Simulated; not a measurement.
# Ge2N3H9 at 8 levels of theory: results, times and hardware

Ge2N3H9 (SMILES [NH2][GeH2][NH][GeH2][NH2]) has 14 atoms, and is taken here as neutral and with spin multiplicity 1. A run at the CCSD(T)/def2-TZVPP level (315 basis functions) needed 11 s, on one NVIDIA H100 GPU and 2 threads of an AMD EPYC 7R13 (Zen 3).

Neighbour distances: Ge–N 1.82 to 1.84 Å, Ge–H 1.54 to 1.55 Å, N–H 1.01 Å. Single points, computed with an electronic-structure code. Hardware for each run: one NVIDIA H100 GPU and 2 threads of an AMD EPYC 7R13 (Zen 3).

| Method | Basis | Energy (hartree) | Correlation energy (hartree) | HOMO–LUMO gap (eV) | Dipole (D) | Wall time | Notes |
| --- | --- | --- | --- | --- | --- | --- | --- |
| PBE-D4 | def2-TZVPP (315 functions) | −4322.96654 | – | 5.18 | 2.20 | 9.5 s | also forces |
| r²SCAN-D4 | def2-TZVPP (315 functions) | −4323.69242 | – | 5.96 | 2.25 | 6.5 s | also forces |
| PBE0-D4 | def2-TZVPP (315 functions) | −4323.09030 | – | 7.38 | – | 4.0 s |  |
| ωB97M-V | def2-TZVPP (315 functions) | −4323.49150 | – | 11.20 | 2.33 | 9.0 s | also forces |
| ωB97X-V | def2-TZVPP (315 functions) | −4323.37147 | – | 11.68 | – | 9.5 s |  |
| B2PLYP | def2-TZVPP (315 functions) | −4322.93135 | – | – | – | 9.5 s | 21 frozen orbitals |
| MP2 | def2-QZVPP (619 functions) | −4321.28505 | −1.74209 | – | – | 11 s | 21 frozen orbitals |
| CCSD(T) | def2-TZVPP (315 functions) | −4320.69565 | −1.24528 | – | – | 11 s | 21 frozen orbitals |

No ratio to PBE-D4/def2-TZVPP is drawn for the higher levels, because of different settings or a GPU on a shared host.

The CCSD(T)/def2-TZVPP run was launched with `dft run in.yaml --threads 2 --pin off --events-out ev --progress --plain --max-ram 32768MiB --backend cuda --devices 0, --max-vram 18GiB`.

Times are wall-clock times, each measured once on a host shared with other jobs, which makes it rough. Other jobs may have used the GPU too. The program was a development build of December 2026, and later builds may differ in speed. Unless noted, its times include a search for a lower state from other starts. The results hold for the settings shown, and need not be converged.
